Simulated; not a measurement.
# C6H11N: results and run times by method

C6H11N (SMILES C=CC1(N)CCC1) has 18 atoms, and is taken here as neutral and with spin multiplicity 1. A run at the CCSD(T)/def2-SVP level (153 basis functions) took 65 s, on 2 threads of an Arm Neoverse V2. Every run below took under five minutes.

Neighbour distances: C–N 1.45 Å, C–C 1.34 to 1.58 Å, N–H 1.02 Å, C–H 1.09 to 1.10 Å. Single points, run with an electronic-structure code. Each run used 2 threads of an Arm Neoverse V2.

| Method | Basis | Energy (hartree) | Correlation energy (hartree) | Wall time | Notes |
| --- | --- | --- | --- | --- | --- |
| MP2 | def2-TZVPP (371 functions) | −289.33131 | −1.22120 | 17 s | 7 frozen orbitals |
| CCSD(T) | def2-SVP (153 functions) | −288.90436 | −1.11116 | 65 s | 7 frozen orbitals |

No ratio is drawn from the two times, since the runs differ in settings.

Another geometry was used too. Neighbour distances: C–N 1.46 Å, C–C 1.32 to 1.55 Å, N–H 1.02 Å, C–H 1.08 to 1.09 Å. Single point, run with an electronic-structure code. Settings: def2-SVP (153 functions); no search from other starts. r²SCAN-D4 took 3.9 s on 2 threads of an Arm Neoverse V2. Result: energy −289.56025 hartree, HOMO–LUMO gap 4.83 eV.

The CCSD(T)/def2-SVP run was launched with `dft run input.yaml --threads 2 --pin off --max-ram 5220MiB --events-out events.jsonl --progress --plain --runs-dir runs`.

Times are wall-clock times, each measured once on a host shared with other jobs, which makes it rough. The program was a development build of December 2026, and later builds may differ in speed. Unless noted, its times include a search for a lower state from other starts. Results belong to these settings; their convergence is not shown here.
